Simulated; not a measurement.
# What PBE and HSE06 cost for La35GaO53

The system is a supercell of composition La35GaO53 with a charge of +2 per cell. A run at the HSE06 level (89 atoms, 1×1×1 k mesh) took 13 min, on 8 threads of an Intel Xeon at 2.5 GHz (Skylake/Cascade Lake).

Cell: 89 atoms, edges of 11.822, 11.822 and 12.376 Å, angles of 90°, 90° and 120°, 16.83 Å³ per atom. Single points with forces, run with an electronic-structure code. Settings: no spin polarisation. Each one ran with 8 threads of an Intel Xeon at 2.5 GHz (Skylake/Cascade Lake).
- PBE (plane waves to 420 eV with PAW (an earlier set); 1×1×1 shifted mesh): 63 s; gap 3.28 eV, largest force 0.058 eV/Å
- r²SCAN (plane waves to 500 eV with PAW (an earlier set); 1×1×1 mesh): 50 s; gap 3.53 eV, largest force 0.364 eV/Å
- HSE06 (plane waves to 420 eV with PAW (an earlier set); 1×1×1 mesh): 13 min; gap 4.52 eV, largest force 0.374 eV/Å

No ratio to PBE is drawn for r²SCAN or HSE06, since the runs differ in settings.

The HSE06 run was launched with `dft run input.yaml --threads 8 --pin off --max-ram 19783MiB --backend cpu --events-out ev --progress --plain --runs-dir out`.

Times are wall-clock times, each measured once on a host shared with other jobs, which makes it rough. The program was a development build of December 2026, and later builds may differ in speed. Gaps lie between the cell's highest filled and lowest empty level on the k mesh. Results belong to these settings; their convergence is not shown here.
